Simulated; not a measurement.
# What BLYP and CCSD(T) cost for CH7Si2

CH7Si2 (SMILES [SiH2]C[SiH3]) has 10 atoms, and is taken here as neutral and with spin multiplicity 2. A run at the CCSD(T)/def2-TZVPP level (213 basis functions) took 50 s, on 4 threads of an Intel Xeon Platinum 8581C (Emerald Rapids). Every run below took under a minute.

Neighbour distances: Si–C 1.87 to 1.88 Å, Si–H 1.49 Å, C–H 1.09 to 1.10 Å. Single points, run with an electronic-structure code. Settings: unrestricted. Each one ran with 4 threads of an Intel Xeon Platinum 8581C (Emerald Rapids).

| Method | Basis | Energy (hartree) | Correlation energy (hartree) | Dipole (D) | Wall time | Notes |
| --- | --- | --- | --- | --- | --- | --- |
| BLYP-D4 | def2-TZVPP (213 functions) | −621.25539 | – | – | 1.2 s |  |
| revPBE-D4 | def2-TZVPP (213 functions) | −621.16917 | – | – | 1.2 s |  |
| B97M-V | def2-TZVPP (213 functions) | −621.13237 | – | – | 4.0 s |  |
| r²SCAN-D4 | def2-TZVPP (213 functions) | −621.20294 | – | 0.95 | 2.4 s | also forces |
| CAM-B3LYP-D4 | def2-TZVPP (213 functions) | −621.27170 | – | – | 2.0 s |  |
| HSE06-D4 | def2-TZVPP (213 functions) | −620.97142 | – | – | 1.9 s |  |
| PBE0-D4 | def2-TZVPP (213 functions) | −620.98837 | – | – | 1.7 s |  |
| PBE-QIDH | def2-TZVPP (213 functions) | −620.80607 | – | – | 2.6 s | 11 frozen orbitals |
| MP2 | def2-QZVPP (407 functions) | −620.27011 | −0.44279 | – | 9.0 s | 11 frozen orbitals |
| RPA@PBE | def2-TZVPP (213 functions) | −620.56533 | −0.80135 | – | 2.4 s | 11 frozen orbitals |
| CCSD(T) | def2-TZVPP (213 functions) | −620.29231 | −0.48502 | – | 50 s | 11 frozen orbitals |

No ratio to BLYP-D4/def2-TZVPP is drawn for the higher levels, because of different settings or searches for a lower state.

The CCSD(T)/def2-TZVPP run was launched with `dft run in.yaml --threads 4 --pin off --events-out ev --progress --plain --max-ram 10444MiB`.

Each time is the wall time of a single run on a shared host, where other jobs can slow it. The times of the program are those of a development build of December 2026. Unless noted, its times include a search for a lower state from other starts. The results hold for the settings shown, and need not be converged.
